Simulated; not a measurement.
# The cost of calculations on C2H8GeOSi

C2H8GeOSi (SMILES C[C](=O)[GeH2][SiH3]) has 13 atoms, and is taken here as neutral and with spin multiplicity 1. A run at the CCSD(T)/def2-SVP level (132 basis functions) took 16 s, on 4 threads of an Arm Neoverse V2. Every run below took under a minute.

Neighbour distances include: Ge–Si 2.39 Å, Ge–C 2.04 Å, C–O 1.22 Å, C–C 1.51 Å. Single points, run with an electronic-structure code. Each one ran with 4 threads of an Arm Neoverse V2.
- MP2 (def2-TZVPP, 295 functions; 17 frozen orbitals): 6.0 s; energy −2520.56000 hartree, correlation energy −0.95089 hartree
- CCSD(T) (def2-SVP, 132 functions; 17 frozen orbitals): 16 s; energy −2519.93296 hartree, correlation energy −0.87009 hartree

No ratio is drawn from the two times, since the runs differ in settings.

Another geometry was used too. Neighbour distances include: Ge–Si 2.35 Å, Ge–C 2.01 Å, C–O 1.21 Å, C–C 1.50 Å. Single point, computed with an electronic-structure code. Settings: def2-SVP (132 functions); no search from other starts. r²SCAN-D4 took 1.6 s on 4 threads of an Arm Neoverse V2. Result: energy −2522.13398 hartree.

The CCSD(T)/def2-SVP run was launched with `dft run input.yaml --threads 4 --pin off --max-ram 7830MiB --events-out events.jsonl --progress --plain --runs-dir runs`.

Each time is the wall time of a single run on a shared host, where other jobs can slow it. The program was a development build of December 2026, and later builds may differ in speed. Unless noted, its times include a search for a lower state from other starts. The results hold for the settings shown, and need not be converged.
